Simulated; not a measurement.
# How long does CCSD(T) take for C2H6F2Si2?

C2H6F2Si2 (SMILES FC1(F)C[SiH]1[SiH3]) has 12 atoms, and is taken here as neutral and with spin multiplicity 1. A run at the CCSD(T)/def2-TZVPP level (292 basis functions) took 4.5 s, on one NVIDIA H100 GPU and 2 threads of an AMD EPYC 7R13 (Zen 3). Every run below took under ten seconds.

Neighbour distances include: Si–Si 2.32 Å, Si–C 1.88 to 1.89 Å, C–F 1.35 Å, C–C 1.50 Å. Single points, computed with an electronic-structure code. Each run used one NVIDIA H100 GPU and 2 threads of an AMD EPYC 7R13 (Zen 3).

| Method | Basis | Energy (hartree) | Correlation energy (hartree) | HOMO–LUMO gap (eV) | Dipole (D) | Wall time | Notes |
| --- | --- | --- | --- | --- | --- | --- | --- |
| PBE-D4 | def2-TZVPP (292 functions) | −857.99397 | – | 4.44 | 2.21 | 2.1 s | also forces |
| r²SCAN-D4 | def2-TZVPP (292 functions) | −858.39773 | – | 4.85 | 2.34 | 3.7 s | also forces |
| PBE0-D4 | def2-TZVPP (292 functions) | −858.05627 | – | 6.48 | – | 2.9 s |  |
| ωB97M-V | def2-TZVPP (292 functions) | −858.44178 | – | 10.42 | 2.62 | 7.0 s | also forces |
| ωB97X-V | def2-TZVPP (292 functions) | −858.39634 | – | 10.78 | – | 4.2 s |  |
| B2PLYP | def2-TZVPP (292 functions) | −858.15015 | – | – | – | 4.0 s | 14 frozen orbitals |
| MP2 | def2-QZVPP (548 functions) | −857.23138 | −1.15628 | – | – | 4.1 s | 14 frozen orbitals |
| CCSD(T) | def2-TZVPP (292 functions) | −857.20519 | −1.15989 | – | – | 4.5 s | 14 frozen orbitals |

No ratio to PBE-D4/def2-TZVPP is drawn for the higher levels, because of different settings or a GPU on a shared host.

The CCSD(T)/def2-TZVPP run was launched with `dft run in.yaml --threads 2 --pin off --events-out ev --progress --plain --max-ram 22528MiB --backend cuda --devices 0, --max-vram 18GiB`.

Times are wall-clock times, each measured once on a host shared with other jobs, which makes it rough. Other jobs may have used the GPU too. The program was a development build of December 2026, and later builds may differ in speed. Unless noted, its times include a search for a lower state from other starts. The results hold for the settings shown, and need not be converged.
